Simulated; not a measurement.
# Timings for InGeSiH2: PBE0 and CCSD(T)

InGeSiH2 has 5 atoms, and is taken here with a charge of +1 and with spin multiplicity 1. A run at the CCSD(T)/def2-TZVP level (147 basis functions) took 2.2 min, on 1 thread of an Arm Neoverse N1.

Neighbour distances: Ge–Si 2.29 Å, Si–H 1.49 Å. No bond of normal length joins GeSiH2 and In, which come within 3.30 Å. Single points, computed with an electronic-structure code. Settings: core potential. Each one ran with 1 thread of an Arm Neoverse N1.
- PBE0 (def2-TZVPD, 171 functions; also forces): 24 s; energy −2557.18570 hartree, HOMO–LUMO gap 2.39 eV
- CCSD(T) (def2-TZVP, 147 functions; 18 frozen orbitals): 2.2 min; energy −2555.06191 hartree, correlation energy −0.62422 hartree

No ratio is drawn from the two times, since the runs differ in settings.

The CCSD(T)/def2-TZVP run was launched with `dft run input.yaml --threads 1 --pin off --max-ram 2610MiB --events-out events.jsonl --progress --plain --runs-dir runs`.

Each time is the wall time of a single run on a shared host, where other jobs can slow it. The program was a development build of December 2026, and later builds may differ in speed. Unless noted, its times include a search for a lower state from other starts. Results belong to these settings; their convergence is not shown here.
